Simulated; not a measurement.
Timings for Cd4S4: PBE, HSE06 and more

Cd4S4 has 8 atoms, and is taken here as neutral and with spin multiplicity 1. A run at the HSE06-D4/def2-TZVPD level (344 basis functions) took 27 s, on 4 threads of an Arm Neoverse V1, building on an earlier run.

Neighbour distances: Cd–Cd 2.88 to 3.21 Å, Cd–S 2.32 to 2.83 Å, S–S 2.09 to 2.17 Å. No bond of normal length joins Cd3S4 and Cd, which come within 3.15 Å. Single points, run with an electronic-structure code. Settings: def2-TZVPD (344 functions); no search from other starts; core potential. Each one ran with 4 threads of an Arm Neoverse V1.

Method    Energy (hartree)  HOMO–LUMO gap (eV)  Wall time  Notes
PBE-D4    −2263.41472       0.69                11 s       started from an earlier run
HSE06-D4  −2263.44087       0.97                27 s       started from an earlier run
PBE0-D4   −2263.47205       1.64                27 s

No ratio to PBE-D4 is drawn for HSE06-D4 or PBE0-D4, because of different settings or a start from an earlier run.

The HSE06-D4 run was launched with:
    dft run in.yaml --threads 4 --pin off --events-out ev --progress --plain --max-ram 6963MiB

Each time is the wall time of a single run on a host shared with other jobs, which makes it rough. The times of the program are those of a development build of December 2026. The results hold for the settings shown, and need not be converged.
